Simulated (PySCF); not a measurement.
# The cost of calculations on C2H6BBr3S

C2H6BBr3S (SMILES C[S+](C)[B-](Br)(Br)Br) has 13 atoms, and is taken here as neutral and with spin multiplicity 1. An NMR calculation at the PBE0/pcSseg-2 level (424 basis functions) finished in 4.5 min in PySCF, on 2 threads of an Intel Xeon at 2.5 GHz. Every run below took under ten minutes.

Neighbour distances: B–Br 1.99 Å, C–S 1.79 Å, B–S 1.97 Å, C–H 1.09 Å. NMR calculations, computed with PySCF 2.14.0 (with in-house routines). Settings: pcSseg-2 (424 functions); density fitting. Each one ran with 2 threads of an Intel Xeon at 2.5 GHz.

| Method | Mean C shielding (ppm) | Mean H shielding (ppm) | HOMO–LUMO gap (eV) | Wall time | Notes |
| --- | --- | --- | --- | --- | --- |
| KT3 | 157.4 | 29.14 | 4.96 | 4.7 min |  |
| B97-2 | 160.3 | 29.16 | 6.83 | 4.1 min |  |
| PBE0 | 161.2 | 29.07 | 7.13 | 4.5 min | also field gradients |
| ωB97X-D | 161.6 | 29.19 | 10.70 | 6.7 min |  |

At the same numerical settings on the same kind of machine, ωB97X-D took about 1.4 times as long as KT3. No ratio to KT3 is drawn for PBE0, since the runs differ in settings.

Each time is the wall time of a single run on a host shared with other jobs, which makes it rough. Results belong to these settings; their convergence is not shown here.
